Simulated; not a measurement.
# C5H5BOSe at 3 levels of theory: results, times and hardware

C5H5BOSe (SMILES Bc1cc(C=O)c[se]1) has 13 atoms, and is taken here as neutral and with spin multiplicity 1. A run at the CCSD(T)/def2-SVP level (155 basis functions) needed 2.8 min, on 2 threads of an Intel Xeon at 2.5 GHz (Skylake/Cascade Lake). Every run below took under five minutes.

Neighbour distances include: C–Se 1.84 to 1.90 Å, C–O 1.21 Å, C–C 1.39 to 1.48 Å, B–C 1.52 Å. Single points, run with an electronic-structure code. Hardware for each run: 2 threads of an Intel Xeon at 2.5 GHz (Skylake/Cascade Lake).
- MP2 (def2-TZVPP, 335 functions; 16 frozen orbitals): 60 s; energy −2693.09444 hartree, correlation energy −1.38350 hartree
- CCSD(T) (def2-SVP, 155 functions; 16 frozen orbitals): 2.8 min; energy −2692.31085 hartree, correlation energy −1.22798 hartree

No cost ratio is given, since the runs differ in settings.

Another geometry was used too. Neighbour distances include: C–Se 1.82 to 1.90 Å, C–O 1.21 Å, C–C 1.37 to 1.46 Å, B–C 1.53 Å. Single point, run with an electronic-structure code. Settings: def2-SVP (155 functions); no search from other starts. r²SCAN-D4 took 7.5 s on 2 threads of an Intel Xeon at 2.5 GHz (Skylake/Cascade Lake). Result: energy −2694.45050 hartree, HOMO–LUMO gap 3.05 eV.

The CCSD(T)/def2-SVP run was launched with `dft run input.yaml --threads 2 --pin off --max-ram 5220MiB --events-out events.jsonl --progress --plain --runs-dir runs`.

Each time is the wall time of a single run on a host shared with other jobs, which makes it rough. The program was a development build of December 2026, and later builds may differ in speed. Unless noted, its times include a search for a lower state from other starts. Results belong to these settings; their convergence is not shown here.
